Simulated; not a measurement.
# What PBE and CCSD(T) cost for Si9H12Br2

Si9H12Br2 has 23 atoms, and is taken here as neutral and with spin multiplicity 1. A run at the CCSD(T)/def2-TZVP level (428 basis functions) needed 35 s, on one NVIDIA H100 GPU and 4 threads of an AMD EPYC 7R13 (Zen 3). Every run below took under a minute.

Neighbour distances: Si–Br 2.24 Å, Si–Si 2.35 to 2.38 Å, Si–H 1.50 Å. Single points, computed with an electronic-structure code. Each run used one NVIDIA H100 GPU and 4 threads of an AMD EPYC 7R13 (Zen 3).

| Method | Basis | Energy (hartree) | Dipole (D) | Wall time | Notes |
| --- | --- | --- | --- | --- | --- |
| LDA | def2-TZVPP | −7743.64531 | 2.48 | 3.4 s | also forces |
| PBE-D4 | def2-TZVPP | −7759.15151 | 2.27 | 3.3 s | also forces |
| B97M-V | def2-TZVPP | −7759.65116 | 2.05 | 5.3 s | also forces |
| r²SCAN-D4 | def2-TZVPP | −7760.97740 | 2.44 | 3.7 s | also forces |
| B3LYP-D4 | def2-TZVPP | −7761.51674 | 2.50 | 4.2 s | also forces |
| PBE0-D4 | def2-TZVPP | −7759.58808 | 2.52 | 4.6 s | also forces |
| ωB97M-V | def2-TZVPP | −7760.72047 | 2.59 | 7.7 s | also forces |
| B2PLYP | def2-TZVPP | −7759.26858 | – | 6.9 s |  |
| MP2 | def2-TZVPP | −7753.84337 | – | 3.8 s |  |
| CCSD(T) | def2-TZVP (428 functions) | −7754.02708 | – | 35 s |  |

No ratio to PBE-D4/def2-TZVPP is drawn for the higher levels, because of different settings or a GPU on a shared host.

Times are wall-clock times, each measured once on a host shared with other jobs, which makes it rough. Other jobs may have used the GPU too. The program was a development build of December 2026, and later builds may differ in speed. Unless noted, its times include a search for a lower state from other starts. Results belong to these settings; their convergence is not shown here.
